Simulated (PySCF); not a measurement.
# The cost of calculations on C5H10N2OSi

C5H10N2OSi (SMILES CN[SiH](N)c1ccco1) has 19 atoms, and is taken here as neutral and with spin multiplicity 1. An NMR calculation at the PBE0/pcSseg-1 level (210 basis functions) needed 65 s in PySCF, on 1 thread of an Arm Neoverse N1. Every run below took under five minutes.

Neighbour distances include: Si–N 1.72 to 1.73 Å, Si–C 1.87 Å, C–O 1.34 to 1.37 Å, C–N 1.44 Å. NMR calculations, computed with PySCF 2.14.0 (with in-house routines). Settings: pcSseg-1 (210 functions); density fitting. Hardware for each run: 1 thread of an Arm Neoverse N1.

| Method | Mean C shielding (ppm) | Mean H shielding (ppm) | HOMO–LUMO gap (eV) | Wall time | Notes |
| --- | --- | --- | --- | --- | --- |
| CAM-B3LYP | 62.0 | 27.65 | 8.94 | 83 s |  |
| PBE0 | 66.8 | 27.54 | 6.53 | 65 s | also field gradients |

No ratio is drawn from the two times, since the runs differ in settings.

Times are wall-clock times, each measured once on a shared host, where other jobs can slow it. Results belong to these settings; their convergence is not shown here.
